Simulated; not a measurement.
How long does CCSD(T) take for C3H11BFN?

C3H11BFN (SMILES CC(C)[NH2+][BH2-]F) has 17 atoms, and is taken here as neutral and with spin multiplicity 1. A run at the CCSD(T)/def2-SVP level (139 basis functions) took 26 s, on 4 threads of an Arm Neoverse V1. Every run below took under a minute.

Neighbour distances include: B–F 1.41 Å, C–N 1.50 Å, C–C 1.53 Å, B–N 1.66 Å. Single points, run with an electronic-structure code. Each run used 4 threads of an Arm Neoverse V1.

Method   Basis                       Energy (hartree)  Correlation energy (hartree)  Wall time  Notes
MP2      def2-TZVPP (340 functions)  −299.88953        −1.12827                      7.8 s      6 frozen orbitals
CCSD(T)  def2-SVP (139 functions)    −299.41836        −0.99941                      26 s       6 frozen orbitals

No cost ratio is given, since the runs differ in settings.

Another geometry was used too. Neighbour distances include: B–F 1.39 Å, C–N 1.47 Å, C–C 1.52 to 1.53 Å, B–N 1.67 Å. Single point, computed with an electronic-structure code. Settings: def2-SVP (139 functions); no search from other starts. r²SCAN-D4 took 1.9 s on 4 threads of an Arm Neoverse V1. Result: energy −300.05622 hartree.

The CCSD(T)/def2-SVP run was launched with:
    dft run input.yaml --threads 4 --pin off --max-ram 7830MiB --events-out events.jsonl --progress --plain --runs-dir runs

Each time is the wall time of a single run on a shared host, where other jobs can slow it. The program was a development build of December 2026, and later builds may differ in speed. Unless noted, its times include a search for a lower state from other starts. The results hold for the settings shown, and need not be converged.
